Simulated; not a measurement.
# C2H9N3W: results and run times by method

C2H9N3W has 15 atoms, and is taken here with a charge of −1 and with spin multiplicity 2. A run at the PBE0-D4/def2-TZVPD level (309 basis functions) finished in 12 s, on one NVIDIA H100 GPU and 2 threads of an AMD EPYC 7R13 (Zen 3).

Neighbour distances include: W–N 1.97 Å, W–C 1.76 Å, C–C 1.47 Å, N–H 1.02 Å. Single points, computed with an electronic-structure code. Settings: def2-TZVPD (309 functions); unrestricted; no search from other starts; core potential. Each one ran with one NVIDIA H100 GPU and 2 threads of an AMD EPYC 7R13 (Zen 3).
- PBE-D4 (started from an earlier run): 5.5 s; energy −312.89083 hartree
- CAM-B3LYP-D4 (started from an earlier run): 10 s; energy −312.95847 hartree
- PBE0-D4: 12 s; energy −312.83733 hartree

No ratio to PBE-D4 is drawn for CAM-B3LYP-D4 or PBE0-D4, because of different settings or a start from an earlier run. The highest filled level lies above zero in at least one run, where the extra charge is then held only by the finite basis.

The PBE0-D4 run was launched with `dft run in.yaml --threads 2 --pin off --events-out ev --progress --plain --max-ram 20480MiB --backend cuda --devices 0, --max-vram 18GiB`.

Each time is the wall time of a single run on a host shared with other jobs, which makes it rough. Other jobs may have used the GPU too. The program was a development build of December 2026, and later builds may differ in speed. Results belong to these settings; their convergence is not shown here.
